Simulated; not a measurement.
Timings for MgCl4: PBE and r²SCAN

The system is a crystal of composition MgCl4. A run at the r²SCAN level (5 atoms, 12×12×4 k mesh) needed 11 s, on 1 thread of an AMD EPYC 9R45 (Zen 5). Every run below took under a minute.

Cell: 5 atoms, space group P-3m1, edges of 3.749, 3.749 and 12.256 Å, angles of 90°, 90° and 120°, 29.84 Å³ per atom. Single points with forces and stress, computed with an electronic-structure code. Settings: a 12×12×4 k mesh; no spin polarisation. Hardware for each run: 1 thread of an AMD EPYC 9R45 (Zen 5).

Method  Basis        Gap (eV)  Pressure (GPa)  Largest force (eV/Å)  Wall time  Notes
PBE     PAW, 420 eV  1.93      0.0             0.004                 49 s       also bands on a path, DOS, Bader charges, populations and fields on a grid
r²SCAN  PAW, 500 eV  2.31      −1.0            0.230                 11 s

No ratio is drawn from the two times, since the runs differ in settings.

The r²SCAN run was launched with:
    dft run input.yaml --threads 1 --pin off --max-ram 2560MiB --backend cpu --events-out ev --progress --plain --runs-dir out

Times are wall-clock times, each measured once on a shared host, where other jobs can slow it. The times of the program are those of a development build of December 2026. Gaps are read on the k mesh, which can miss the band edges. The results hold for the settings shown, and need not be converged.
